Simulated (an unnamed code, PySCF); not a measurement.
The cost of calculations on ZrN2H4ClF

ZrN2H4ClF (SMILES [NH2][Zr]([NH2])([F])[Cl]) has 9 atoms, and is taken here as neutral and with spin multiplicity 1. A run at the CCSD(T)/def2-TZVPP level (247 basis functions) took 4.0 min in the unnamed code, on 4 threads of an Arm Neoverse V2.

Neighbour distances: Zr–Cl 2.37 Å, Zr–F 1.91 Å, Zr–N 2.01 to 2.02 Å, N–H 1.01 Å. Single points, run with the unnamed code. Settings: core potential. Hardware for each run: 4 threads of an Arm Neoverse V2.

Method      Basis                       Energy (hartree)  Correlation energy (hartree)  HOMO–LUMO gap (eV)  Dipole (D)  Wall time  Notes
LDA         def2-TZVPP (247 functions)  −716.23894        –                             4.46                –           1.2 s
revPBE-D4   def2-TZVPP (247 functions)  −719.28378        –                             4.54                –           2.1 s
B97M-V      def2-TZVPP (247 functions)  −719.21769        –                             5.07                –           11 s
r²SCAN-D4   def2-TZVPP (247 functions)  −719.27733        –                             5.01                3.21        5.5 s      also forces
HSE06-D4    def2-TZVPP (247 functions)  −718.97735        –                             6.00                –           3.1 s
PBE0-D4     def2-TZVPP (247 functions)  −718.99624        –                             6.79                –           2.9 s
r²SCANh-D4  def2-TZVPP (247 functions)  −719.24621        –                             5.85                –           5.5 s
B2PLYP      def2-TZVPP (247 functions)  −719.02922        –                             –                   –           5.5 s      8 frozen orbitals
MP2         def2-QZVPP (442 functions)  −718.44492        −1.34998                      –                   –           15 s       8 frozen orbitals
RPA@PBE     def2-TZVPP (247 functions)  −718.87469        −1.88625                      –                   –           6.0 s      8 frozen orbitals
CCSD(T)     def2-TZVPP (247 functions)  −718.36437        −1.29668                      –                   –           4.0 min    8 frozen orbitals

On like hardware and at like settings, B2PLYP/def2-TZVPP took about 4.4 times as long as LDA/def2-TZVPP, RPA@PBE/def2-TZVPP about 4.8 times and CCSD(T)/def2-TZVPP about 190 times. No ratio to LDA/def2-TZVPP is drawn for r²SCAN-D4/def2-TZVPP or MP2/def2-QZVPP, since the runs differ in settings.

Another geometry was used too. Neighbour distances: Zr–Cl 2.29 Å, Zr–F 1.87 Å, Zr–N 2.01 Å, N–H 1.02 to 1.03 Å. Single points with forces, run with PySCF 2.14.0. Each one ran with 1 thread of an Intel Xeon at 2.5 GHz (Skylake/Cascade Lake).

Method  Basis                     Energy (hartree)  Correlation energy (hartree)  HOMO–LUMO gap (eV)  Dipole (D)  Notes
TPSS    3-21G (84 functions)      −4192.87366       –                             3.65                4.34
HF      def2-SVP (111 functions)  −716.62168        –                             12.68               3.24        core potential
PBE0    def2-SVP (111 functions)  −718.55158        –                             6.54                3.22        core potential
MP2     def2-SVP (111 functions)  −717.53774        −0.91605                      –                   –           8 frozen orbitals; core potential

No ratio to TPSS/3-21G is drawn for PBE0/def2-SVP or MP2/def2-SVP, since the runs differ in settings. A busy host probably lengthened these runs.

The CCSD(T)/def2-TZVPP run was launched with:
    dft run in.yaml --threads 4 --pin off --events-out ev --progress --plain --max-ram 10444MiB

Times are wall-clock times, each measured once on a host shared with other jobs, which makes it rough. The unnamed code was a development build of December 2026, and later builds may differ in speed. Unless noted, its times include a search for a lower state from other starts. The results hold for the settings shown, and need not be converged.
